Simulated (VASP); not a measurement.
# Timings for Mo7CrS16: PBE and r²SCAN

The system is a supercell of composition Mo7CrS16 with a charge of −1 per cell. A run at the r²SCAN level (24 atoms, 4×4×2 k mesh) needed 20 min in VASP, on one NVIDIA H100 GPU and 1 MPI rank on an AMD EPYC 7R13 (Zen 3).

Cell: 24 atoms, edges of 6.338, 6.338 and 12.324 Å, angles of 90°, 90° and 120°, 17.86 Å³ per atom. Single points with forces, stress and populations, computed with VASP 6.6.1. Settings: plane waves to 520 eV with PAW (Cr_pv, Mo_sv, S); a 4×4×2 k mesh; spin-polarised. Each run used one NVIDIA H100 GPU and 1 MPI rank on an AMD EPYC 7R13 (Zen 3).

| Method | Gap (eV) | Largest force (eV/Å) | Net moment (μB) | Wall time | Notes |
| --- | --- | --- | --- | --- | --- |
| PBE | none | 0.014 | 0.68 | 10 min | also fields on a grid |
| r²SCAN | none | 0.273 | 1.00 | 20 min | also field gradients |

No ratio is drawn from the two times, since the runs differ in settings. The time of r²SCAN includes a first step with PBE, which took 8.9 min.

Each step of the r²SCAN run was launched with `mpirun -np 1 vasp_std > vasp.out`.

Each time is the wall time of a single run on a host shared with other jobs, which makes it rough. Other jobs may have used the GPU too. The results hold for the settings shown, and need not be converged.
